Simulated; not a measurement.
# The cost of calculations on C8H12Cl2FeN4

C8H12Cl2FeN4 has 27 atoms, and is taken here as neutral and with spin multiplicity 5, which need not be its ground state. A run at the RPA@PBE/def2-TZVP level (563 basis functions) took 7.5 s, on one NVIDIA H100 GPU and 2 threads of an AMD EPYC 7R13 (Zen 3), building on an earlier run. Every run below took under ten seconds.

Neighbour distances include: Fe–Cl 2.33 Å, Fe–N 2.14 Å, C–N 1.17 Å, C–C 1.45 Å. Single points, run with an electronic-structure code. Settings: def2-TZVP (563 functions); unrestricted; no search from other starts; started from an earlier run. Each run used one NVIDIA H100 GPU and 2 threads of an AMD EPYC 7R13 (Zen 3).
- LDA (density fitting): 3.2 s; energy −2705.42183 hartree
- PBE-D4 (density fitting; also forces): 4.3 s; energy −2714.27981 hartree, dipole 0.12 D
- r²SCAN-D4 (density fitting): 4.9 s; energy −2715.16196 hartree
- PBE0-D4 (density fitting): 4.0 s; energy −2714.38293 hartree
- MP2 (27 frozen orbitals): 6.0 s; energy −2712.40097 hartree, correlation energy −2.86986 hartree
- RPA@PBE (27 frozen orbitals): 7.5 s; energy −2713.82550 hartree, correlation energy −4.57942 hartree

No ratio to PBE-D4 is drawn for the higher levels, since the runs differ in settings.

The RPA@PBE run was launched with `dft run in.yaml --threads 2 --pin off --events-out ev --progress --plain --max-ram 22528MiB --backend cuda --devices 0, --max-vram 18GiB`.

Each time is the wall time of a single run on a host shared with other jobs, which makes it rough. Other jobs may have used the GPU too. The times of the program are those of a development build of December 2026. Results belong to these settings; their convergence is not shown here.
